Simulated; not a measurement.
# What PBEsol and HSE06 cost for GaAl3P4

The system is a periodic cell of composition GaAl3P4. A run at the HSE06 level (64 atoms, 1×1×1 shifted k mesh) needed 4.3 min, on 7 threads of an Arm Neoverse V2.

Cell: 64 atoms, space group P1, edges of 10.927 Å, angles of 90°, 20.39 Å³ per atom. Single point with forces, populations and analysis of states, computed with an electronic-structure code. Settings: plane waves to 420 eV with PAW; a 1×1×1 shifted k mesh; no spin polarisation; symmetry off. HSE06 took 4.3 min on 7 threads of an Arm Neoverse V2. Result: gap 2.90 eV, largest force 0.091 eV/Å.

Starting cell: 64 atoms, space group P1, edges of 10.924 Å, angles of 90°, 20.37 Å³ per atom. Relaxation of the atoms and part of the cell, computed with an electronic-structure code. Further output: populations. Settings: plane waves to 420 eV with PAW; a 1×1×1 shifted k mesh; no spin polarisation; symmetry off. PBEsol took 52 s on 7 threads of an Arm Neoverse V2. Result: relaxed volume 20.39 Å³/atom, gap 2.03 eV.

The HSE06 run was launched with `dft run in.yaml --threads 7 --pin off --max-ram 13300MiB --runs-dir r --events-out ev --progress --plain`.

Times are wall-clock times, each measured once on a shared host, where other jobs can slow it. The times of the program are those of a development build of December 2026. Gaps are read on the k mesh, which can miss the band edges. Results belong to these settings; their convergence is not shown here.
